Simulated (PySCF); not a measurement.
# C5H10OP2 at 2 levels of theory: results, times and hardware

C5H10OP2 (SMILES CC1=CCP(=O)(P)C1) has 18 atoms, and is taken here as neutral and with spin multiplicity 1. An NMR calculation at the PBE0/pcSseg-1 level (200 basis functions) took 27 s in PySCF, on 1 thread of an Arm Neoverse V2. Every run below took under a minute.

Neighbour distances include: P–P 2.19 Å, P–O 1.47 Å, C–P 1.85 Å, C–C 1.33 to 1.50 Å. NMR calculations, computed with PySCF 2.14.0 (with in-house routines). Settings: density fitting. Hardware for each run: 1 thread of an Arm Neoverse V2.

| Method | Basis | Mean C shielding (ppm) | Mean H shielding (ppm) | HOMO–LUMO gap (eV) | Wall time | Notes |
| --- | --- | --- | --- | --- | --- | --- |
| LC-ωPBE | cc-pVDZ (170 functions) | 131.1 | 29.25 | 12.14 | 26 s | continuum solvent, acetone |
| PBE0 | pcSseg-1 (200 functions) | 111.7 | 29.12 | 7.09 | 27 s | also field gradients |

No ratio is drawn from the two times, since the runs differ in settings.

Each time is the wall time of a single run on a host shared with other jobs, which makes it rough. Results belong to these settings; their convergence is not shown here.
